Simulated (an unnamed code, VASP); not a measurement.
# The cost of calculations on Ca2SiSe4

The system is a crystal of composition Ca2SiSe4. A relaxation of cell and atoms at the r²SCAN+rVV10 level (7 atoms, 6×6×4 k mesh) needed 3.0 min in the unnamed code, on 4 threads of an Arm Neoverse V1.

Starting cell: 7 atoms, space group C2/m, edges of 5.994, 5.994 and 7.823 Å, angles of 115°, 115° and 37.2°, 21.75 Å³ per atom. Relaxation of cell and atoms, computed with the unnamed code. Further output: fields on a grid. Settings: plane waves to 500 eV with PAW; a 6×6×4 k mesh; no spin polarisation. r²SCAN+rVV10 took 3.0 min on 4 threads of an Arm Neoverse V1. Result: relaxed volume 22.27 Å³/atom, gap 0.32 eV.

The cell is the same as at the start above. Single point with forces and stress, computed with VASP 6.6.1. Settings: plane waves to 500 eV with PAW (Ca_sv, Se, Si); a 6×6×4 k mesh; no spin polarisation; PBEsol. Result: no gap, pressure 0.2 GPa, largest force 0.010 eV/Å.

The r²SCAN+rVV10 run was launched with `dft run input.yaml --threads 4 --pin off --max-ram 4608MiB --backend cpu --events-out ev --progress --plain --runs-dir out`.

Times are wall-clock times, each measured once on a host shared with other jobs, which makes it rough. The times of the unnamed code are those of a development build of December 2026. Gaps are read on the k mesh, which can miss the band edges. The results hold for the settings shown, and need not be converged.
